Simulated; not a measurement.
# C3H11BOSi: results and run times by method

C3H11BOSi (SMILES BO[SiH2]CCC) has 17 atoms, and is taken here as neutral and with spin multiplicity 1. A run at the CCSD(T)/def2-SVP level (143 basis functions) finished in 35 s, on 2 threads of an Intel Xeon Platinum 8259CL (Cascade Lake).

Neighbour distances include: Si–O 1.71 Å, Si–C 1.88 Å, B–O 1.35 Å, C–C 1.53 to 1.54 Å. Single points, computed with an electronic-structure code. Each one ran with 2 threads of an Intel Xeon Platinum 8259CL (Cascade Lake).
- MP2 (def2-TZVPP, 351 functions; 10 frozen orbitals): 18 s; energy −509.66288 hartree, correlation energy −0.99187 hartree
- CCSD(T) (def2-SVP, 143 functions; 10 frozen orbitals): 35 s; energy −509.22163 hartree, correlation energy −0.90442 hartree

No ratio is drawn from the two times, since the runs differ in settings.

Another geometry was used too. Neighbour distances include: Si–O 1.62 Å, Si–C 1.91 Å, B–O 1.31 Å, C–C 1.52 to 1.53 Å. Single point, computed with an electronic-structure code. Settings: def2-SVP (143 functions); no search from other starts. r²SCAN-D4 took 3.6 s on 2 threads of an Intel Xeon Platinum 8259CL (Cascade Lake). Result: energy −510.15399 hartree.

The CCSD(T)/def2-SVP run was launched with `dft run input.yaml --threads 2 --pin off --max-ram 5220MiB --events-out events.jsonl --progress --plain --runs-dir runs`.

Each time is the wall time of a single run on a shared host, where other jobs can slow it. The times of the program are those of a development build of December 2026. Unless noted, its times include a search for a lower state from other starts. The results hold for the settings shown, and need not be converged.
